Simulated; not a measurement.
# CGeN at 11 levels of theory: results, times and hardware

CGeN has 3 atoms, and is taken here with a charge of +1 and with spin multiplicity 3, which need not be its ground state. A run at the B2PLYP/def2-QZVPP level (203 basis functions) needed 22 s, on one NVIDIA H100 GPU and 2 threads of an AMD EPYC 7R13 (Zen 3).

Neighbour distances: Ge–N 1.68 Å, Ge–C 1.81 Å. Single points, computed with an electronic-structure code. Settings: unrestricted.

| Method | Basis | Energy (hartree) | Correlation energy (hartree) | Wall time | Hardware | Notes |
| --- | --- | --- | --- | --- | --- | --- |
| PBE | cc-pVDZ (55 functions) | −2168.73859 | – | 35 s | 1 thread, Arm Neoverse N1 |  |
| r²SCAN | cc-pVDZ (55 functions) | −2169.10069 | – | 83 s | 1 thread, Arm Neoverse N1 | also forces |
| HF | cc-pVDZ (55 functions) | −2167.06616 | – | 21 s | 1 thread, Arm Neoverse N1 |  |
| B3LYP | cc-pVDZ (55 functions) | −2169.19235 | – | 28 s | 1 thread, Arm Neoverse N1 |  |
| BHLYP | cc-pVDZ (55 functions) | −2169.07709 | – | 46 s | 1 thread, Arm Neoverse N1 |  |
| ωB97M-V | cc-pVDZ (55 functions) | −2169.00022 | – | 85 s | 1 thread, Arm Neoverse N1 | also forces |
| B2PLYP | cc-pVDZ (55 functions) | −2168.64828 | – | 31 s | 1 thread, Arm Neoverse N1 | 16 frozen orbitals |
| B2PLYP | def2-QZVPP (203 functions) | −2168.77880 | – | 22 s | 1 × NVIDIA H100 + 2 threads, AMD EPYC 7R13 (Zen 3) | 16 frozen orbitals |
| MP2 | cc-pVDZ (55 functions) | −2167.32741 | −0.26125 | 26 s | 1 thread, Arm Neoverse N1 | 11 frozen orbitals; also forces |
| RPA@PBE | cc-pVDZ (55 functions) | −2167.50446 | −0.53182 | 50 s | 1 thread, Arm Neoverse N1 | 16 frozen orbitals |
| CCSD(T) | cc-pVDZ (55 functions) | −2167.39318 | −0.32702 | 3.3 min | 1 thread, Arm Neoverse N1 | 11 frozen orbitals |
| CCSDT(Q) | cc-pVDZ (55 functions) | −2167.38459 | −0.31842 | 5.4 min | 1 thread, Arm Neoverse N1 | 16 frozen orbitals |

No ratio to PBE/cc-pVDZ is drawn for the higher levels, because of different hardware or settings or searches for a lower state. ⟨S²⟩ of the unrestricted determinant reaches 3.22, against 2.00 for a pure spin state. MP2/cc-pVDZ gives 80 % of the correlation energy of CCSD(T)/cc-pVDZ. The T1 diagnostic reaches 0.092, so coupled cluster is less dependable here than usual.

The B2PLYP/def2-QZVPP run was launched with `dft run in.yaml --threads 2 --pin off --events-out ev --progress --plain --max-ram 24576MiB --backend cuda --devices 0, --max-vram 18GiB`.

Each time is the wall time of a single run on a host shared with other jobs, which makes it rough. Other jobs may have used the GPU too. The program was a development build of December 2026, and later builds may differ in speed. Unless noted, its times include a search for a lower state from other starts. The results hold for the settings shown, and need not be converged.
